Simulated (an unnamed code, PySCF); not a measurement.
# How long does CCSD(T) take for C4H8BBr?

C4H8BBr (SMILES BrBC1CCC1) has 14 atoms, and is taken here as neutral and with spin multiplicity 1. A run at the CCSD(T)/def2-SVP level (142 basis functions) needed 29 s in the unnamed code, on 4 threads of an Arm Neoverse V1.

Neighbour distances include: B–Br 1.93 Å, C–C 1.55 to 1.58 Å, B–C 1.55 Å, C–H 1.10 Å. Single points, computed with the unnamed code. Each run used 4 threads of an Arm Neoverse V1.

| Method | Basis | Energy (hartree) | Correlation energy (hartree) | Wall time | Notes |
| --- | --- | --- | --- | --- | --- |
| MP2 | def2-TZVPP (315 functions) | −2754.34902 | −1.05478 | 7.5 s | 14 frozen orbitals |
| CCSD(T) | def2-SVP (142 functions) | −2753.74401 | −0.95778 | 29 s | 14 frozen orbitals |

No ratio is drawn from the two times, since the runs differ in settings.

Another geometry was used too. Neighbour distances include: B–Br 1.91 Å, C–C 1.54 to 1.57 Å, B–C 1.55 Å, C–H 1.10 Å. TDDFT calculation with polarisability, computed with PySCF 2.14.0 (with in-house routines). Settings: def2-SVPD (205 functions); density fitting; continuum solvent, chloroform; CAM-B3LYP (6 singlets). Result: lowest singlet excitation 5.07 eV, HOMO–LUMO gap 8.99 eV.

Another geometry was used too. Neighbour distances include: B–Br 1.86 Å, C–C 1.54 to 1.55 Å, B–C 1.57 Å, C–H 1.09 to 1.10 Å. Single point, computed with the unnamed code. Settings: def2-SVP (142 functions); no search from other starts. r²SCAN-D4 took 1.9 s on 4 threads of an Arm Neoverse V1. Result: energy −2755.67479 hartree.

The CCSD(T)/def2-SVP run was launched with `dft run input.yaml --threads 4 --pin off --max-ram 7830MiB --events-out events.jsonl --progress --plain --runs-dir runs`.

Times are wall-clock times, each measured once on a shared host, where other jobs can slow it. The unnamed code was a development build of December 2026, and later builds may differ in speed. Unless noted, its times include a search for a lower state from other starts. Results belong to these settings; their convergence is not shown here.
